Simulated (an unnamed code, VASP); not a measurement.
# How long does HSE06 take for SrAuAs?

The system is a crystal of composition SrAuAs. A run at the HSE06 level (6 atoms, 3×3×1 k mesh) finished in 6.6 min in VASP, with 1 MPI rank on an Intel Xeon Platinum 8375C (Ice Lake).

Starting cell: 6 atoms, space group P6_3/mmc, edges of 4.488, 4.488 and 8.533 Å, angles of 90°, 90° and 120°, 24.80 Å³ per atom. Relaxation of cell and atoms, computed with the unnamed code. Settings: plane waves to 420 eV with PAW; a 9×9×6 k mesh; no spin polarisation; PBE. Result: relaxed volume 25.39 Å³/atom, no gap.

Another cell: 6 atoms, space group P6_3/mmc, edges of 4.494, 4.494 and 8.364 Å, angles of 90°, 90° and 60°, 24.38 Å³ per atom. Single point with forces and stress, computed with VASP 6.6.1. Settings: plane waves to 400 eV with PAW (As, Au, Sr_sv); a 3×3×1 k mesh; no spin polarisation. HSE06 took 6.6 min with 1 MPI rank on an Intel Xeon Platinum 8375C (Ice Lake). Result: no gap, pressure 11.0 GPa, largest force 0.006 eV/Å.

The time of HSE06 includes a first step with PBE, which took 20 s.

Each step of the HSE06 run was launched with `mpirun -np 1 vasp_std > vasp.out`.

Times are wall-clock times, each measured once on a host shared with other jobs, which makes it rough. The 3×3×1 mesh is coarse, and a denser one would cost more. Results belong to these settings; their convergence is not shown here.
